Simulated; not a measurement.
# How long does r²SCAN take for Hf31BO64?

The system is a supercell of composition Hf31BO64. A run at the r²SCAN level (96 atoms, 1×1×1 k mesh) needed 5.2 s, on one NVIDIA H100 GPU and 4 threads of an AMD EPYC 7R13 (Zen 3). Every run below took under ten seconds.

Cell: 96 atoms, edges of 10.323, 10.425 and 10.705 Å, angles of 90°, 99.7° and 90°, 11.83 Å³ per atom. Single points with forces, run with an electronic-structure code. Settings: a 1×1×1 k mesh; spin-polarised; total moment held. Hardware for each run: one NVIDIA H100 GPU and 4 threads of an AMD EPYC 7R13 (Zen 3).

| Method | Basis | Gap (eV) | Largest force (eV/Å) | Net moment (μB) | Wall time | Notes |
| --- | --- | --- | --- | --- | --- | --- |
| PBE | PAW (an earlier set), 420 eV | 0.15 | 0.006 | 1.00 | 3.4 s | started from an earlier run |
| r²SCAN | PAW (an earlier set), 500 eV | 0.18 | 0.238 | 1.00 | 5.2 s |  |

No cost ratio is given, since the runs differ in settings.

Times are wall-clock times, each measured once on a host shared with other jobs, which makes it rough. Other jobs may have used the GPU too. The program was a development build of December 2026, and later builds may differ in speed. With spin, its times can include a search for a lower state. Gaps lie between the cell's highest filled and lowest empty level on the k mesh. Results belong to these settings; their convergence is not shown here.
